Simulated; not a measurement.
# BSiH5SF at 2 levels of theory: results, times and hardware

BSiH5SF (SMILES F[BH2-][SH+][SiH2]) has 9 atoms, and is taken here as neutral and with spin multiplicity 2. A run at the r²SCAN-D4/def2-SVP level (89 basis functions) needed 1.3 s, on 2 threads of an Intel Xeon 6975P-C (Granite Rapids).

Neighbour distances include: Si–S 2.24 Å, B–S 2.04 Å, B–F 1.40 Å, S–H 1.33 Å. Single points, run with an electronic-structure code. Settings: unrestricted. Each run used 2 threads of an Intel Xeon 6975P-C (Granite Rapids).

| Method | Basis | Energy (hartree) | Wall time | Notes |
| --- | --- | --- | --- | --- |
| r²SCAN-D4 | def2-SVP (89 functions) | −814.95056 | 1.3 s | no search from other starts |
| HF | STO-3G (33 functions) | −804.10005 | 0.12 s |  |

No ratio is drawn from the two times, since the runs differ in settings.

The r²SCAN-D4/def2-SVP run was launched with `dft run input.yaml --threads 2 --pin off --max-ram 4350MiB --events-out events.jsonl --progress --plain --runs-dir runs`.

Each time is the wall time of a single run on a host shared with other jobs, which makes it rough. The program was a development build of December 2026, and later builds may differ in speed. Unless noted, its times include a search for a lower state from other starts. The results hold for the settings shown, and need not be converged.
